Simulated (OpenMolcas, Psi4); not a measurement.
GeH3S at 7 levels of theory: results, times and hardware

GeH3S (SMILES [S][GeH3]) has 5 atoms, and is taken here as neutral and with spin multiplicity 2. A run at the MP2/def2-TZVP level (103 basis functions) finished in 14 s in Psi4, on 1 thread of an Intel Xeon Platinum 8259CL (Cascade Lake).

Neighbour distances: Ge–S 2.21 Å, Ge–H 1.54 Å. Single points, run with Psi4 1.11. Settings: unrestricted.

Method   Basis                        Energy (hartree)  Correlation energy (hartree)  Dipole (D)  Wall time  Hardware                                                     Notes
PBE      pcseg-1 (60 functions)       −2476.22988       –                             1.58        21 s       1 thread, Intel Xeon Platinum 8275CL (Skylake/Cascade Lake)  also forces
revSCAN  def2-TZVPPD (156 functions)  −2477.21516       –                             1.44        42 s       1 thread, Intel Xeon Platinum 8259CL (Cascade Lake)          density fitting
HF       def2-SVPD (89 functions)     −2474.25314       –                             1.49        8.4 s      1 thread, Intel Xeon Platinum 8375C (Ice Lake)               also forces
B3LYP    6-31G* (60 functions)        −2476.73091       –                             1.59        12 s       1 thread, Intel Xeon 6975P-C (Granite Rapids)                Cartesian functions; also forces
PBE0     def2-SVP (65 functions)      −2476.17405       –                             1.40        18 s       1 thread, Intel Xeon Platinum 8275CL (Skylake/Cascade Lake)  also forces
MP2      def2-TZVP (103 functions)    −2475.04174       −0.39307                      –           14 s       1 thread, Intel Xeon Platinum 8259CL (Cascade Lake)          14 frozen orbitals; density fitting; density fitting for correlation; also forces
CCSD(T)  6-31G* (56 functions)        −2474.69024       −0.36903                      –           15 s       1 thread, AMD EPYC 9R14 (Zen 4)                              14 frozen orbitals

No ratio to PBE/pcseg-1 is drawn for the higher levels, since the runs differ in hardware or settings.

The geometry is the same as above. Single points, computed with OpenMolcas 26.06. Each one ran with 1 thread of an Arm Neoverse V1.

Method   Basis                    Energy (hartree)  Dipole (D)  Notes
PBE      pcseg-1 (60 functions)   −2476.22987       1.58        unrestricted; also forces
HF       def2-SVP (65 functions)  −2474.24591       1.46        unrestricted; also forces
PBE0     def2-SVP (65 functions)  −2476.17405       1.40        unrestricted; also forces
CCSD(T)  6-31G* (56 functions)    −2474.69023       –           14 frozen orbitals; restricted open-shell

The MP2/def2-TZVP run was launched with:
    python run.py

Times are wall-clock times, each measured once on a shared host, where other jobs can slow it. The results hold for the settings shown, and need not be converged.
